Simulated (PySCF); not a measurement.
# BSi2PNH9 at 4 levels of theory: results, times and hardware

BSi2PNH9 (SMILES [SiH3]N([SiH3])BP) has 14 atoms, and is taken here as neutral and with spin multiplicity 1. An NMR calculation at the B3LYP/pcSseg-1 level (151 basis functions) finished in 13 s in PySCF, on 1 thread of an Arm Neoverse V1.

Neighbour distances include: Si–N 1.77 Å, B–P 1.92 Å, B–N 1.42 Å, P–H 1.42 to 1.43 Å. NMR calculations, run with PySCF 2.14.0 (with in-house routines). Settings: pcSseg-1 (151 functions); density fitting.
- OPBE: 21 s on 1 thread of an Arm Neoverse V1; mean H shielding 26.68 ppm, HOMO–LUMO gap 4.67 eV
- PBE: 21 s on 1 thread of an Arm Neoverse V1; mean H shielding 26.62 ppm, HOMO–LUMO gap 4.57 eV
- B3LYP: 13 s on 1 thread of an Arm Neoverse V1; mean H shielding 27.04 ppm, HOMO–LUMO gap 6.19 eV
- PBE0: 12 s on 1 thread of an Arm Neoverse V2; mean H shielding 26.81 ppm, HOMO–LUMO gap 6.59 eV

With matching settings and hardware, B3LYP took about 0.65 times as long as PBE. A ratio under one can come from fewer iterations or a quieter host. No ratio to PBE is drawn for PBE0, since the runs differ in hardware.

Times are wall-clock times, each measured once on a shared host, where other jobs can slow it. Results belong to these settings; their convergence is not shown here.
